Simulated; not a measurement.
# Timings for C2H6N: PBE, CCSD(T) and more

C2H6N has 9 atoms, and is taken here with a charge of +1 and with spin multiplicity 1. A run at the CCSD(T)/def2-TZVPP level (177 basis functions) took 27 s, on 2 threads of an Arm Neoverse V1. Every run below took under a minute.

Neighbour distances include: C–N 1.14 Å, C–C 1.43 Å, N–H 1.01 Å, C–H 1.09 Å. No bond of normal length joins C2H4N and H2, which come within 3.02 Å. Single points, computed with an electronic-structure code. Settings: def2-TZVPP (177 functions). Each run used 2 threads of an Arm Neoverse V1.

| Method | Energy (hartree) | Correlation energy (hartree) | HOMO–LUMO gap (eV) | Wall time | Notes |
| --- | --- | --- | --- | --- | --- |
| PBE-D4 | −134.11658 | – | – | 1.4 s |  |
| r²SCAN-D4 | −134.20915 | – | – | 2.5 s |  |
| B3LYP-D4 | −134.30682 | – | – | 1.8 s |  |
| PBE0-D4 | −134.12652 | – | 9.34 | 1.8 s |  |
| ωB97M-V | −134.22110 | – | – | 5.5 s |  |
| CCSD(T) | −134.01176 | −0.58665 | – | 27 s | 3 frozen orbitals |

With matching settings and hardware, r²SCAN-D4 took about 1.9 times as long as PBE-D4, ωB97M-V about 4.1 times and CCSD(T) about 20 times.

The CCSD(T) run was launched with `dft run in.yaml --threads 2 --pin off --events-out ev --progress --plain --max-ram 4352MiB`.

Times are wall-clock times, each measured once on a shared host, where other jobs can slow it. The program was a development build of December 2026, and later builds may differ in speed. Unless noted, its times include a search for a lower state from other starts. The results hold for the settings shown, and need not be converged.
